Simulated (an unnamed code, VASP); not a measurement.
# Cs3YF6 at 2 levels of theory: results, times and hardware

The system is a crystal of composition Cs3YF6. A relaxation of cell and atoms at the r²SCAN+rVV10 level (10 atoms, 4×4×4 k mesh) finished in 52 s in the unnamed code, on 4 threads of an Arm Neoverse V1.

Starting cell: 10 atoms, space group R-3, edges of 6.817 Å, angles of 62.1°, 23.46 Å³ per atom. Relaxation of cell and atoms, run with the unnamed code. Settings: plane waves to 500 eV with PAW; a 4×4×4 k mesh; no spin polarisation. r²SCAN+rVV10 took 52 s on 4 threads of an Arm Neoverse V1. Result: relaxed volume 23.21 Å³/atom, gap 7.02 eV.

The cell is the same as at the start above. Single point with forces, stress and fields on a grid, computed with VASP 6.6.1. Settings: plane waves to 600 eV with PAW (Cs_sv, F, Y_sv); a 4×4×4 k mesh; no spin polarisation; PBEsol with 1 MPI rank on an Intel Xeon. Result: gap 6.23 eV, pressure −0.1 GPa, largest force 0.008 eV/Å.

The r²SCAN+rVV10 run was launched with `dft run input.yaml --threads 4 --pin off --max-ram 4608MiB --backend cpu --events-out ev --progress --plain --runs-dir out`.

Times are wall-clock times, each measured once on a shared host, where other jobs can slow it. The unnamed code was a development build of December 2026, and later builds may differ in speed. Gaps are read on the k mesh, which can miss the band edges. Results belong to these settings; their convergence is not shown here.
